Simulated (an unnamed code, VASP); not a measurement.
# KCu4I at 2 levels of theory: results, times and hardware

The system is a crystal of composition KCu4I. A run at the r²SCAN level (6 atoms, 8×8×8 k mesh) needed 1.9 min in the unnamed code, on 1 thread of an Arm Neoverse V1.

Starting cell: 6 atoms, space group Cmmm, edges of 6.917, 6.917 and 4.304 Å, angles of 90°, 90° and 138.3°, 22.85 Å³ per atom. Relaxation of cell and atoms, run with VASP 6.6.1. Settings: plane waves to 600 eV with PAW (Cu, I, K_sv); an 8×8×8 k mesh; no spin polarisation; PBE. Result: relaxed volume 22.97 Å³/atom, no gap.

The cell is the same as at the start above. Single point with forces and stress, computed with the unnamed code. Settings: plane waves to 500 eV with PAW; an 8×8×8 k mesh; no spin polarisation. r²SCAN took 1.9 min on 1 thread of an Arm Neoverse V1. Result: no gap, pressure −1.8 GPa, largest force 0.081 eV/Å.

The r²SCAN run was launched with `dft run input.yaml --threads 1 --pin off --max-ram 2560MiB --backend cpu --events-out ev --progress --plain --runs-dir out`.

Each time is the wall time of a single run on a host shared with other jobs, which makes it rough. The times of the unnamed code are those of a development build of December 2026. Results belong to these settings; their convergence is not shown here.
